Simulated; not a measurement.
# SnH4S at 3 levels of theory: results, times and hardware

SnH4S has 6 atoms, and is taken here with a charge of −1 and with spin multiplicity 2. A run at the PBE0-D4/def2-TZVPD level (138 basis functions) finished in 6.0 s, on 4 threads of an Arm Neoverse V1. Every run below took under ten seconds.

Neighbour distances: Sn–S 2.43 Å, Sn–H 1.71 to 1.72 Å, S–H 1.35 Å. Single points, computed with an electronic-structure code. Settings: def2-TZVPD (138 functions); unrestricted; core potential. Hardware for each run: 4 threads of an Arm Neoverse V1.
- PBE-D4 (no search from other starts; started from an earlier run): 2.0 s; energy −614.71609 hartree
- r²SCAN-D4 (no search from other starts; started from an earlier run): 4.8 s; energy −614.94331 hartree
- PBE0-D4: 6.0 s; energy −614.75758 hartree

No ratio to PBE-D4 is drawn for r²SCAN-D4 or PBE0-D4, because of different settings or a start from an earlier run. The highest filled level lies above zero in at least one run, where the extra charge is then held only by the finite basis.

The PBE0-D4 run was launched with `dft run in.yaml --threads 4 --pin off --events-out ev --progress --plain --max-ram 3916MiB`.

Times are wall-clock times, each measured once on a host shared with other jobs, which makes it rough. The program was a development build of December 2026, and later builds may differ in speed. Unless noted, its times include a search for a lower state from other starts. Results belong to these settings; their convergence is not shown here.
